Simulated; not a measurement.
# C2H6F2OSi: results and run times by method

C2H6F2OSi (SMILES C[SiH2]OC(F)F) has 12 atoms, and is taken here as neutral and with spin multiplicity 1. A run at the CCSD(T)/def2-TZVPP level (281 basis functions) needed 7.0 min, on 4 threads of an Arm Neoverse V1. Every run below took under ten minutes.

Neighbour distances include: Si–O 1.67 Å, Si–C 1.85 Å, C–F 1.34 to 1.36 Å, C–O 1.34 Å. Single points, run with an electronic-structure code. Each run used 4 threads of an Arm Neoverse V1.

| Method | Basis | Energy (hartree) | Correlation energy (hartree) | HOMO–LUMO gap (eV) | Dipole (D) | Wall time | Notes |
| --- | --- | --- | --- | --- | --- | --- | --- |
| PBE-D4 | def2-TZVPP (281 functions) | −643.92525 | – | 7.18 | 1.63 | 3.0 s | also forces |
| r²SCAN-D4 | def2-TZVPP (281 functions) | −644.25856 | – | 8.00 | 1.68 | 5.5 s | also forces |
| PBE0-D4 | def2-TZVPP (281 functions) | −643.96537 | – | 9.50 | – | 3.7 s |  |
| ωB97M-V | def2-TZVPP (281 functions) | −644.31588 | – | 13.35 | 1.71 | 15 s | also forces |
| ωB97X-V | def2-TZVPP (281 functions) | −644.28980 | – | 13.88 | – | 9.5 s |  |
| B2PLYP | def2-TZVPP (281 functions) | −644.10052 | – | – | – | 7.0 s | 10 frozen orbitals |
| MP2 | def2-QZVPP (535 functions) | −643.45015 | −1.29185 | – | – | 32 s | 10 frozen orbitals |
| CCSD(T) | def2-TZVPP (281 functions) | −643.40438 | −1.27123 | – | – | 7.0 min | 10 frozen orbitals |

At the same numerical settings on the same kind of machine, r²SCAN-D4/def2-TZVPP took about 1.8 times as long as PBE-D4/def2-TZVPP, and ωB97M-V/def2-TZVPP about 5.0 times. No ratio to PBE-D4/def2-TZVPP is drawn for the other higher levels, since the runs differ in settings.

The CCSD(T)/def2-TZVPP run was launched with `dft run in.yaml --threads 4 --pin off --events-out ev --progress --plain --max-ram 10444MiB`.

Times are wall-clock times, each measured once on a shared host, where other jobs can slow it. The times of the program are those of a development build of December 2026. Unless noted, its times include a search for a lower state from other starts. The results hold for the settings shown, and need not be converged.
